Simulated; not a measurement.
# The cost of calculations on SrAu3Ga4

The system is a crystal of composition SrAu3Ga4. A run at the r²SCAN level (8 atoms, 8×8×4 k mesh) finished in 2.1 min, on 2 threads of an Intel Xeon at 2.5 GHz (Skylake/Cascade Lake). Every run below took under five minutes.

Cell: 8 atoms, space group P4/mmm, edges of 4.368, 4.368 and 8.665 Å, angles of 90°, 20.67 Å³ per atom. Single points with forces and stress, computed with an electronic-structure code. Settings: no spin polarisation.

| Method | Basis | k mesh | Gap (eV) | Pressure (GPa) | Largest force (eV/Å) | Wall time | Hardware | Notes |
| --- | --- | --- | --- | --- | --- | --- | --- | --- |
| PBE | PAW, 420 eV | 4×4×2 | none | 3.2 | 0.252 | 10 s | 1 thread, Intel Xeon Platinum 8259CL (Cascade Lake) |  |
| r²SCAN | PAW, 500 eV | 8×8×4 | none | −0.1 | 0.109 | 2.1 min | 2 threads, Intel Xeon at 2.5 GHz (Skylake/Cascade Lake) | also Bader charges and fields on a grid |

No ratio is drawn from the two times, since the runs differ in hardware and settings.

The r²SCAN run was launched with `dft run input.yaml --threads 2 --pin off --max-ram 4096MiB --backend cpu --events-out ev --progress --plain --runs-dir out`.

Times are wall-clock times, each measured once on a shared host, where other jobs can slow it. The times of the program are those of a development build of December 2026. The results hold for the settings shown, and need not be converged.
